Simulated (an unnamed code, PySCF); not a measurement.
# C4H5ClN2Si at 4 levels of theory: results, times and hardware

C4H5ClN2Si (SMILES N#CC=C(C=N)[SiH2]Cl) has 13 atoms, and is taken here as neutral and with spin multiplicity 1. A run at the CCSD(T)/def2-SVP level (145 basis functions) finished in 32 s in the unnamed code, on 4 threads of an Arm Neoverse V1.

Neighbour distances include: Si–Cl 2.08 Å, Si–C 1.90 Å, C–N 1.18 to 1.29 Å, C–C 1.37 to 1.47 Å. Single points, computed with the unnamed code. Hardware for each run: 4 threads of an Arm Neoverse V1.
- MP2 (def2-TZVPP, 340 functions; 16 frozen orbitals): 12 s; energy −1013.15792 hartree, correlation energy −1.31895 hartree
- CCSD(T) (def2-SVP, 145 functions; 16 frozen orbitals): 32 s; energy −1012.43885 hartree, correlation energy −1.16098 hartree

No cost ratio is given, since the runs differ in settings.

Another geometry was used too. Neighbour distances include: Si–Cl 2.01 Å, Si–C 1.90 Å, C–N 1.15 to 1.26 Å, C–C 1.34 to 1.47 Å. NMR calculation with field gradients, computed with PySCF 2.14.0 (with in-house routines). Settings: pcSseg-1 (175 functions); density fitting; PBE0. Result: mean C shielding 40.6 ppm, mean H shielding 24.28 ppm, HOMO–LUMO gap 5.18 eV.

Another geometry was used too. Neighbour distances include: Si–Cl 2.01 Å, Si–C 1.90 Å, C–N 1.15 to 1.26 Å, C–C 1.34 to 1.45 Å. Single point, run with the unnamed code. Settings: def2-SVP (145 functions); no search from other starts. r²SCAN-D4 took 2.5 s on 4 threads of an Arm Neoverse V1. Result: energy −1013.98086 hartree.

The CCSD(T)/def2-SVP run was launched with `dft run input.yaml --threads 4 --pin off --max-ram 7830MiB --events-out events.jsonl --progress --plain --runs-dir runs`.

Times are wall-clock times, each measured once on a shared host, where other jobs can slow it. The times of the unnamed code are those of a development build of December 2026. Unless noted, its times include a search for a lower state from other starts. The results hold for the settings shown, and need not be converged.
